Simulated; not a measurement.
# C2H3ClO: results and run times by method

C2H3ClO (SMILES O=CCCl) has 7 atoms, and is taken here as neutral and with spin multiplicity 1. A run at the CCSD(T)/def2-TZVPP level (177 basis functions) needed 32 s, on 2 threads of an Arm Neoverse V2. Every run below took under a minute.

Neighbour distances: C–Cl 1.77 Å, C–O 1.20 Å, C–C 1.51 Å, C–H 1.09 to 1.11 Å. Single points, computed with an electronic-structure code. Hardware for each run: 2 threads of an Arm Neoverse V2.

| Method | Basis | Energy (hartree) | Correlation energy (hartree) | HOMO–LUMO gap (eV) | Dipole (D) | Wall time | Notes |
| --- | --- | --- | --- | --- | --- | --- | --- |
| LDA | def2-TZVPP (177 functions) | −610.75019 | – | 3.71 | – | 0.85 s |  |
| revPBE-D4 | def2-TZVPP (177 functions) | −613.38860 | – | 3.88 | – | 1.4 s |  |
| B97M-V | def2-TZVPP (177 functions) | −613.35841 | – | 4.68 | – | 7.0 s |  |
| r²SCAN-D4 | def2-TZVPP (177 functions) | −613.38555 | – | 4.39 | 1.37 | 3.4 s | also forces |
| CAM-B3LYP-D4 | def2-TZVPP (177 functions) | −613.45025 | – | 9.33 | – | 2.1 s |  |
| HSE06-D4 | def2-TZVPP (177 functions) | −613.16185 | – | 5.82 | – | 2.0 s |  |
| PBE0-D4 | def2-TZVPP (177 functions) | −613.17761 | – | 6.62 | – | 1.9 s |  |
| PBE-QIDH | def2-TZVPP (177 functions) | −613.06604 | – | – | – | 3.4 s | 8 frozen orbitals |
| MP2 | def2-QZVPP (331 functions) | −612.72784 | −0.80246 | – | – | 11 s | 8 frozen orbitals |
| RPA@PBE | def2-TZVPP (177 functions) | −613.05040 | −1.19011 | – | – | 2.9 s | 8 frozen orbitals |
| CCSD(T) | def2-TZVPP (177 functions) | −612.71272 | −0.80710 | – | – | 32 s | 8 frozen orbitals |

On like hardware and at like settings, PBE-QIDH/def2-TZVPP took about 2.4 times as long as revPBE-D4/def2-TZVPP, RPA@PBE/def2-TZVPP about 2.0 times and CCSD(T)/def2-TZVPP about 23 times. No ratio to revPBE-D4/def2-TZVPP is drawn for r²SCAN-D4/def2-TZVPP or MP2/def2-QZVPP, since the runs differ in settings.

The CCSD(T)/def2-TZVPP run was launched with `dft run in.yaml --threads 2 --pin off --events-out ev --progress --plain --max-ram 4352MiB`.

Each time is the wall time of a single run on a shared host, where other jobs can slow it. The program was a development build of December 2026, and later builds may differ in speed. Unless noted, its times include a search for a lower state from other starts. Results belong to these settings; their convergence is not shown here.
